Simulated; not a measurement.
# How long does PBE0 take for Mn2O2?

Mn2O2 has 4 atoms, and is taken here with a charge of +1 and with spin multiplicity 2. A run at the PBE0-D4/def2-TZVP level (152 basis functions) finished in 4.3 s, on 4 threads of an Arm Neoverse V2, building on an earlier run. Every run below took under ten seconds.

Neighbour distances: Mn–Mn 1.84 Å, Mn–O 1.57 to 1.77 Å. Single points, run with an electronic-structure code. Settings: def2-TZVP (152 functions); unrestricted; no search from other starts; started from an earlier run. Each one ran with 4 threads of an Arm Neoverse V2.
- PBE-D4: 2.7 s; energy −2451.61331 hartree
- r²SCAN-D4: 6.5 s; energy −2452.07964 hartree
- PBE0-D4: 4.3 s; energy −2451.53959 hartree

No ratio to PBE-D4 is drawn for r²SCAN-D4 or PBE0-D4, because of a start from an earlier run. ⟨S²⟩ of the unrestricted determinant reaches 3.86, against 0.75 for a pure spin state.

The PBE0-D4 run was launched with `dft run in.yaml --threads 4 --pin off --events-out ev --progress --plain --max-ram 3916MiB`.

Each time is the wall time of a single run on a shared host, where other jobs can slow it. The times of the program are those of a development build of December 2026. Results belong to these settings; their convergence is not shown here.
